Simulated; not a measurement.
# CH2BLiZn: results and run times by method

CH2BLiZn has 6 atoms, and is taken here as neutral and with spin multiplicity 1. A run at the r²SCAN-D4/def2-SVP level (78 basis functions) finished in 1.5 s, on 2 threads of an Arm Neoverse V1. Every run below took under ten seconds.

Neighbour distances include: Zn–B 1.96 Å, Li–Zn 2.93 Å, B–C 1.35 Å, Li–C 2.00 Å. Single points, computed with an electronic-structure code. Each run used 2 threads of an Arm Neoverse V1.
- r²SCAN-D4 (def2-SVP, 78 functions; no search from other starts): 1.5 s; energy −1850.62820 hartree
- HF (STO-3G, 35 functions): 0.60 s; energy −1827.42769 hartree

No cost ratio is given, since the runs differ in settings.

The r²SCAN-D4/def2-SVP run was launched with `dft run input.yaml --threads 2 --pin off --max-ram 4350MiB --events-out events.jsonl --progress --plain --runs-dir runs`.

Times are wall-clock times, each measured once on a host shared with other jobs, which makes it rough. The program was a development build of December 2026, and later builds may differ in speed. Unless noted, its times include a search for a lower state from other starts. Results belong to these settings; their convergence is not shown here.
